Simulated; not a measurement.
# Timings for C2H4OS: PBE, CCSD(T) and more

C2H4OS has 8 atoms, and is taken here as neutral and with spin multiplicity 1. A run at the CCSD(T)/def2-TZVPP level (191 basis functions) needed 46 s, on 2 threads of an Arm Neoverse V2.

Neighbour distances include: S–O 1.65 Å, C–O 1.37 Å, C–C 1.32 Å, S–H 1.35 Å. Single points, run with an electronic-structure code. Settings: def2-TZVPP (191 functions). Each run used 2 threads of an Arm Neoverse V2.

| Method | Energy (hartree) | Correlation energy (hartree) | HOMO–LUMO gap (eV) | Wall time | Notes |
| --- | --- | --- | --- | --- | --- |
| PBE-D4 | −551.70021 | – | – | 1.6 s |  |
| r²SCAN-D4 | −551.93464 | – | – | 3.0 s |  |
| B3LYP-D4 | −552.07929 | – | – | 2.2 s |  |
| PBE0-D4 | −551.73508 | – | 6.31 | 2.0 s |  |
| ωB97M-V | −551.96631 | – | – | 6.5 s |  |
| CCSD(T) | −551.27262 | −0.80295 | – | 46 s | 8 frozen orbitals |

With matching settings and hardware, r²SCAN-D4 took about 1.8 times as long as PBE-D4, ωB97M-V about 4.1 times and CCSD(T) about 28 times.

The CCSD(T) run was launched with `dft run in.yaml --threads 2 --pin off --events-out ev --progress --plain --max-ram 4352MiB`.

Times are wall-clock times, each measured once on a host shared with other jobs, which makes it rough. The times of the program are those of a development build of December 2026. Unless noted, its times include a search for a lower state from other starts. The results hold for the settings shown, and need not be converged.
